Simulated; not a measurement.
How long does r²SCAN take for CH2LiN?

CH2LiN has 5 atoms, and is taken here as neutral and with spin multiplicity 1. A run at the r²SCAN-D4/def2-SVP level (47 basis functions) took 1.1 s, on 1 thread of an Arm Neoverse V1. Every run below took under ten seconds.

Neighbour distances include: C–N 1.14 Å, Li–N 2.22 Å, Li–C 2.55 Å, C–H 1.06 Å. Single points, run with an electronic-structure code. Each run used 1 thread of an Arm Neoverse V1.

Method     Basis                    Energy (hartree)  Wall time  Notes
r²SCAN-D4  def2-SVP (47 functions)  −101.36415        1.1 s      no search from other starts
HF         STO-3G (17 functions)    −99.57371         0.08 s

No cost ratio is given, since the runs differ in settings.

The r²SCAN-D4/def2-SVP run was launched with:
    dft run input.yaml --threads 1 --pin off --max-ram 2610MiB --events-out events.jsonl --progress --plain --runs-dir runs

Each time is the wall time of a single run on a shared host, where other jobs can slow it. The times of the program are those of a development build of December 2026. Unless noted, its times include a search for a lower state from other starts. Results belong to these settings; their convergence is not shown here.
